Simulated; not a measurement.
# Be4Se4: results and run times by method

Be4Se4 has 8 atoms, and is taken here as neutral and with spin multiplicity 5, which need not be its ground state. A run at the MP2/def2-TZVP level (268 basis functions) took 54 s, on 4 threads of an Arm Neoverse N1, building on an earlier run. Every run below took under five minutes.

Neighbour distances: Be–Se 2.10 to 2.16 Å, Be–Be 2.15 Å. Single points, computed with an electronic-structure code. Settings: def2-TZVP (268 functions); unrestricted; no search from other starts; started from an earlier run. Each run used 4 threads of an Arm Neoverse N1.

| Method | Energy (hartree) | Correlation energy (hartree) | Wall time | Notes |
| --- | --- | --- | --- | --- |
| PBE-D4 | −9663.82528 | – | 18 s |  |
| r²SCAN-D4 | −9665.29973 | – | 48 s |  |
| LC-ωPBE | −9663.93157 | – | 71 s |  |
| PBE0-D4 | −9664.14409 | – | 44 s |  |
| MP2 | −9659.37870 | −1.29792 | 54 s | 36 frozen orbitals |

No ratio to PBE-D4 is drawn for the higher levels, because of a start from an earlier run.

The MP2 run was launched with `dft run in.yaml --threads 4 --pin off --events-out ev --progress --plain --max-ram 4787MiB`.

Times are wall-clock times, each measured once on a shared host, where other jobs can slow it. The program was a development build of December 2026, and later builds may differ in speed. The results hold for the settings shown, and need not be converged.
